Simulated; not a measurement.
How long does HSE06 take for Ga15P15O?

The system is a supercell of composition Ga15P15O. A run at the HSE06 level (31 atoms, 1×1×1 shifted k mesh) took 2.7 min, on 8 threads of an Arm Neoverse V2, building on an earlier run. Every run below took under five minutes.

Cell: 31 atoms, edges of 9.442 Å, angles of 109.5°, 20.91 Å³ per atom. Single points with forces, computed with an electronic-structure code. Settings: a 1×1×1 shifted k mesh; spin-polarised; total moment held. Each one ran with 8 threads of an Arm Neoverse V2.

Method  Basis                         Gap (eV)  Largest force (eV/Å)  Net moment (μB)  Wall time  Notes
PBE     PAW (an earlier set), 550 eV  0.46      0.011                 2.00             16 s
r²SCAN  PAW (an earlier set), 500 eV  0.73      0.204                 2.00             23 s
HSE06   PAW (an earlier set), 420 eV  1.23      0.161                 2.00             2.7 min    started from an earlier run; also populations, field gradients and analysis of states

No ratio to PBE is drawn for r²SCAN or HSE06, since the runs differ in settings. At one k point in this cell, the results of HSE06 may be off.

The HSE06 run was launched with:
    dft run input.yaml --threads 8 --pin off --max-ram 19783MiB --backend cpu --events-out ev --progress --plain --runs-dir out

Each time is the wall time of a single run on a shared host, where other jobs can slow it. The times of the program are those of a development build of December 2026. With spin, its times can include a search for a lower state. Gaps lie between the cell's highest filled and lowest empty level on the k mesh. The 1×1×1 mesh is coarse, and a denser one would cost more. Results belong to these settings; their convergence is not shown here.
